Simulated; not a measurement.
# The cost of calculations on Zr32CO63

The system is a supercell of composition Zr32CO63 with a charge of −1 per cell. A run at the HSE06 level (96 atoms, 1×1×1 k mesh) finished in 10 min, on 8 threads of an Arm Neoverse V1, building on an earlier run.

Cell: 96 atoms, edges of 10.379, 10.483 and 10.758 Å, angles of 90°, 99.7° and 90°, 12.02 Å³ per atom. Single points with forces, computed with an electronic-structure code. Settings: a 1×1×1 k mesh; spin-polarised; total moment held. Each run used 8 threads of an Arm Neoverse V1.

| Method | Basis | Gap (eV) | Largest force (eV/Å) | Net moment (μB) | Wall time | Notes |
| --- | --- | --- | --- | --- | --- | --- |
| PBE | PAW (an earlier set), 420 eV | 0.61 | 0.024 | 1.00 | 14 s | started from an earlier run |
| r²SCAN | PAW (an earlier set), 500 eV | 1.07 | 0.133 | 1.00 | 63 s |  |
| HSE06 | PAW (an earlier set), 420 eV | 1.91 | 0.246 | 1.00 | 10 min | started from an earlier run; also populations, field gradients and analysis of states |

No ratio to PBE is drawn for r²SCAN or HSE06, since the runs differ in settings. The gap is 1.30 eV wider with HSE06 than with PBE.

The HSE06 run was launched with `dft run input.yaml --threads 8 --pin off --max-ram 19783MiB --backend cpu --events-out ev --progress --plain --runs-dir out`.

Times are wall-clock times, each measured once on a shared host, where other jobs can slow it. The times of the program are those of a development build of December 2026. With spin, its times can include a search for a lower state. Gaps lie between the cell's highest filled and lowest empty level on the k mesh. The results hold for the settings shown, and need not be converged.
